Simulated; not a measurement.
# Al4Sb3P: results and run times by method

The system is a crystal of composition Al4Sb3P. A run at the HSE06 level (8 atoms, 4×4×4 k mesh) needed 3.3 min, on 4 threads of an Arm Neoverse V2. Every run below took under five minutes.

Cell: 8 atoms, space group R3m, edges of 14.101 Å, angles of 17.3°, 27.10 Å³ per atom. Single points with forces, stress and bands on a path, run with an electronic-structure code. Settings: no spin polarisation. Hardware for each run: 4 threads of an Arm Neoverse V2.

| Method | Basis | k mesh | Gap (eV) | Pressure (GPa) | Largest force (eV/Å) | Wall time | Notes |
| --- | --- | --- | --- | --- | --- | --- | --- |
| PBE | PAW, 420 eV | 8×8×8 | 0.34 | 1.2 | 0.073 | 21 s | also fields on a grid |
| r²SCAN | PAW, 500 eV | 8×8×8 | 0.71 | 0.0 | 0.003 | 27 s |  |
| HSE06 | PAW, 420 eV | 4×4×4 | 0.98 | −0.1 | 0.021 | 3.3 min |  |
| PBE0 | PAW, 420 eV | 4×4×4 | 1.62 | −0.2 | 0.021 | 3.3 min |  |

No ratio to PBE is drawn for r²SCAN, HSE06 or PBE0, since the runs differ in settings.

Starting cell: 8 atoms, space group R3m, edges of 14.196 Å, angles of 17.3°, 27.68 Å³ per atom. Relaxation of cell and atoms, run with an electronic-structure code. Settings: plane waves to 500 eV with PAW; a 6×6×6 k mesh; no spin polarisation. r²SCAN took 59 s on 4 threads of an Arm Neoverse V2. Result: relaxed volume 27.10 Å³/atom, gap 0.71 eV.

The HSE06 run was launched with `dft run input.yaml --threads 4 --pin off --max-ram 6451MiB --backend cpu --events-out ev --progress --plain --runs-dir out`.

Each time is the wall time of a single run on a host shared with other jobs, which makes it rough. The program was a development build of December 2026, and later builds may differ in speed. Gaps are read on the k mesh, which can miss the band edges. Results belong to these settings; their convergence is not shown here.
